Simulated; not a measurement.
# How long does r²SCAN take for SnSiNH6F?

SnSiNH6F (SMILES [NH3+][SiH-](F)=[SnH2]) has 10 atoms, and is taken here as neutral and with spin multiplicity 1. A run at the r²SCAN-D4/def2-SVP level (102 basis functions) finished in 1.4 s, on 2 threads of an Intel Xeon Platinum 8375C (Ice Lake). Every run below took under ten seconds.

Neighbour distances include: Sn–Si 2.64 Å, Si–F 1.64 Å, Si–N 1.96 Å, Sn–H 1.84 to 1.90 Å. Single points, run with an electronic-structure code. Hardware for each run: 2 threads of an Intel Xeon Platinum 8375C (Ice Lake).
- r²SCAN-D4 (def2-SVP, 102 functions; no search from other starts; core potential): 1.4 s; energy −661.78868 hartree, HOMO–LUMO gap 4.02 eV
- HF (STO-3G, 52 functions): 0.44 s; energy −6404.09989 hartree

No cost ratio is given, since the runs differ in settings.

The r²SCAN-D4/def2-SVP run was launched with `dft run input.yaml --threads 2 --pin off --max-ram 4350MiB --events-out events.jsonl --progress --plain --runs-dir runs`.

Times are wall-clock times, each measured once on a host shared with other jobs, which makes it rough. The program was a development build of December 2026, and later builds may differ in speed. Unless noted, its times include a search for a lower state from other starts. The results hold for the settings shown, and need not be converged.
